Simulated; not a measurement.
# BNH4F at 2 levels of theory: results, times and hardware

BNH4F has 7 atoms, and is taken here as neutral and with spin multiplicity 2. A geometry optimisation at the B3LYP/cc-pVDZ level (62 basis functions) took 46 s, on 1 thread of an Arm Neoverse V2. Every run below took under a minute.

Neighbour distances at the start: B–N 1.37 Å, F–H 0.95 Å, N–H 1.02 Å, B–H 1.20 Å. No bond of normal length joins BNH3 and HF, which come within 1.84 Å. Geometry optimisation, computed with an electronic-structure code. Settings: cc-pVDZ (62 functions); unrestricted. B3LYP took 46 s on 1 thread of an Arm Neoverse V2. Result: energy −181.82218 hartree, dipole 2.53 D.

Neighbour distances at the start: B–N 1.38 Å, F–H 0.95 Å, N–H 1.02 Å, B–H 1.21 Å. No bond of normal length joins BNH3 and HF, which come within 1.81 Å. Geometry optimisation, run with an electronic-structure code. Settings: def2-SVP (62 functions); unrestricted. PBE-D4 took 14 s on 1 thread of an Arm Neoverse V1. Result: energy −181.45986 hartree, dipole 3.90 D.

The B3LYP/cc-pVDZ run was launched with `dft run input.yaml --threads 1 --pin off --max-ram 2048MiB --backend cpu --events-out ev --progress --plain --runs-dir out`.

Each time is the wall time of a single run on a host shared with other jobs, which makes it rough. The program was a development build of December 2026, and later builds may differ in speed. Unless noted, its times include a search for a lower state from other starts. The results hold for the settings shown, and need not be converged.
